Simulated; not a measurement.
# The cost of calculations on C2H7S

C2H7S (SMILES C[SH+]C) has 10 atoms, and is taken here with a charge of +1 and with spin multiplicity 3, which need not be its ground state. A run at the PBE0/def2-TZVPD level (183 basis functions) finished in 37 s, on 1 thread of an AMD EPYC 7R43 (Zen 3). Every run below took under a minute.

Neighbour distances: C–S 1.80 Å, S–H 1.36 Å, C–H 1.10 Å. Single point, run with an electronic-structure code. Settings: def2-TZVPD (183 functions); unrestricted. PBE0 took 37 s on 1 thread of an AMD EPYC 7R43 (Zen 3). Result: energy −477.89491 hartree.

Another geometry was used too. Neighbour distances: C–S 1.81 to 1.82 Å, S–H 1.36 Å, C–H 1.09 Å. Single point, run with an electronic-structure code. Settings: def2-SVP (81 functions); unrestricted; no search from other starts. r²SCAN-D4 took 11 s on 1 thread of an AMD EPYC 7R43 (Zen 3). Result: energy −477.80438 hartree.

The PBE0/def2-TZVPD run was launched with `dft run input.yaml --threads 1 --pin off --max-ram 2610MiB --events-out events.jsonl --progress --plain --runs-dir runs`.

Times are wall-clock times, each measured once on a host shared with other jobs, which makes it rough. The program was a development build of December 2026, and later builds may differ in speed. Unless noted, its times include a search for a lower state from other starts. Results belong to these settings; their convergence is not shown here.
